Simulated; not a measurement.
# How long does r²SCAN take for La5AgS8?

The system is a crystal of composition La5AgS8. A run at the r²SCAN level (14 atoms, 5×5×5 k mesh) needed 3.7 min, on 1 thread of an Arm Neoverse V1. Every run below took under five minutes.

Cell: 14 atoms, space group I-4, edges of 7.559 Å, angles of 109.7°, 109.7° and 109°, 23.74 Å³ per atom. Single points with forces, stress, populations and field gradients, run with an electronic-structure code. Settings: a 5×5×5 k mesh; no spin polarisation. Each run used 1 thread of an Arm Neoverse V1.
- PBE (plane waves to 420 eV with PAW): 2.0 min; gap 1.63 eV, pressure 0.0 GPa, largest force 0.033 eV/Å
- r²SCAN (plane waves to 500 eV with PAW): 3.7 min; gap 1.95 eV, pressure 0.1 GPa, largest force 0.057 eV/Å

No cost ratio is given, since the runs differ in settings.

The r²SCAN run was launched with `dft run input.yaml --threads 1 --pin off --max-ram 2560MiB --backend cpu --events-out ev --progress --plain --runs-dir out`.

Times are wall-clock times, each measured once on a shared host, where other jobs can slow it. The times of the program are those of a development build of December 2026. Gaps are read on the k mesh, which can miss the band edges. Results belong to these settings; their convergence is not shown here.
